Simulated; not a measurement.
# The cost of calculations on C4H12GaN

C4H12GaN has 18 atoms, and is taken here as neutral and with spin multiplicity 1. A run at the r²SCAN-D4/def2-SVP level (162 basis functions) took 2.6 s, on 4 threads of an Arm Neoverse V2. Every run below took under ten seconds.

Neighbour distances include: Ga–N 1.91 Å, C–N 1.45 Å, C–C 1.52 to 1.54 Å, N–H 1.02 Å. No bond of normal length joins C4H10GaN, H and H, which come within 0.81 Å. Single points, run with an electronic-structure code. Hardware for each run: 4 threads of an Arm Neoverse V2.

| Method | Basis | Energy (hartree) | Wall time | Notes |
| --- | --- | --- | --- | --- |
| r²SCAN-D4 | def2-SVP (162 functions) | −2138.68306 | 2.6 s | no search from other starts |
| HF | STO-3G (55 functions) | −2111.15878 | 1.0 s |  |

No ratio is drawn from the two times, since the runs differ in settings.

The r²SCAN-D4/def2-SVP run was launched with `dft run input.yaml --threads 4 --pin off --max-ram 7830MiB --events-out events.jsonl --progress --plain --runs-dir runs`.

Times are wall-clock times, each measured once on a shared host, where other jobs can slow it. The times of the program are those of a development build of December 2026. Unless noted, its times include a search for a lower state from other starts. Results belong to these settings; their convergence is not shown here.
